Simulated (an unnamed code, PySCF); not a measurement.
# What PBE and CCSDT(Q) cost for CH2F

CH2F has 4 atoms, and is taken here with a charge of +1 and with spin multiplicity 1. A run at the CCSDT(Q)/cc-pVTZ level (88 basis functions) needed 7.5 s in the unnamed code, on one NVIDIA H100 GPU and 2 threads of an AMD EPYC 7R13 (Zen 3).

Neighbour distances: C–F 1.33 Å, C–H 1.08 Å. Single points, computed with the unnamed code. Settings: STO-3G (12 functions). Each one ran with 1 thread of an Arm Neoverse V2.

| Method | Energy (hartree) | Correlation energy (hartree) | Wall time | Notes |
| --- | --- | --- | --- | --- |
| PBE | −136.71915 | – | 0.44 s |  |
| SVWN5 | −135.83845 | – | 0.30 s |  |
| r²SCAN | −136.81550 | – | 1.1 s |  |
| HSE06 | −136.73046 | – | 0.58 s |  |
| PBE0 | −136.73594 | – | 0.44 s |  |
| ωB97M-V | −136.86297 | – | 7.2 s |  |
| B2PLYP | −136.69691 | – | 0.58 s | 2 frozen orbitals |
| MP2 | −136.34835 | −0.09255 | 0.06 s | 2 frozen orbitals |
| RPA@PBE | −136.44102 | −0.20301 | 0.64 s | 2 frozen orbitals |
| CCSD(T) | −136.38051 | −0.12472 | 0.08 s | 2 frozen orbitals |
| CCSDT | −136.38168 | −0.12589 | 0.12 s | 2 frozen orbitals |
| CCSDT(Q) | −136.38145 | −0.12565 | 0.12 s | 2 frozen orbitals |
| CCSDTQ | −136.38115 | −0.12535 | 1.3 s | 2 frozen orbitals |
| full CI | −136.38110 | – | 0.24 s | 2 frozen orbitals |

At the same numerical settings on the same kind of machine, ωB97M-V took about 6.3 times as long as r²SCAN. No ratio to r²SCAN is drawn for the other higher levels, because of different settings or a very short run. CCSDTQ lies 0.64 millihartree below CCSD(T).

Another geometry was used too. Neighbour distances: C–F 1.22 Å, C–H 1.11 Å. Single points, run with PySCF 2.14.0 (with in-house routines). Hardware for each run: 1 thread of an Arm Neoverse V1.

| Method | Basis | Energy (hartree) | Correlation energy (hartree) | HOMO–LUMO gap (eV) | Notes |
| --- | --- | --- | --- | --- | --- |
| BP86-D3(BJ) | def2-TZVP (74 functions) | −138.79735 | – | 4.83 | density fitting |
| r²SCAN-D3(BJ) | def2-TZVP (74 functions) | −138.73046 | – | 5.57 | density fitting |
| HF | jun-cc-pV(T+d)Z (106 functions) | −138.15157 | – | 17.56 | density fitting |
| PBE0-D3(BJ) | def2-TZVPP (90 functions) | −138.65495 | – | 8.00 | density fitting |
| MP2 | jun-cc-pV(T+d)Z (106 functions) | −138.53908 | −0.38746 | – | 2 frozen orbitals |
| CCSD(T) | jun-cc-pV(T+d)Z (106 functions) | −138.56601 | −0.41440 | – | 2 frozen orbitals |

No ratio to BP86-D3(BJ)/def2-TZVP is drawn for the higher levels, since the runs differ in settings. MP2/jun-cc-pV(T+d)Z gives 94 % of the correlation energy of CCSD(T)/jun-cc-pV(T+d)Z.

Neighbour distances: C–F 1.33 Å, C–H 1.08 Å. Single points, run with the unnamed code.

| Method | Basis | Energy (hartree) | Correlation energy (hartree) | HOMO–LUMO gap (eV) | Wall time | Hardware | Notes |
| --- | --- | --- | --- | --- | --- | --- | --- |
| PBE | cc-pVDZ (38 functions) | −138.58945 | – | 4.39 | 0.37 s | 1 thread, Arm Neoverse V1 |  |
| CCSDT(Q) | cc-pVTZ (88 functions) | −138.55512 | −0.41872 | – | 7.5 s | 1 × NVIDIA H100 + 2 threads, AMD EPYC 7R13 (Zen 3) | 2 frozen orbitals |

No cost ratio is given, since the runs differ in hardware and settings.

The CCSDT(Q)/cc-pVTZ run was launched with `dft run in.yaml --threads 2 --pin off --events-out ev --progress --plain --max-ram 24576MiB --backend cuda --devices 0, --max-vram 18GiB`.

Times are wall-clock times, each measured once on a host shared with other jobs, which makes it rough. Other jobs may have used the GPU too. The times of the unnamed code are those of a development build of December 2026. Unless noted, its times include a search for a lower state from other starts. The results hold for the settings shown, and need not be converged.
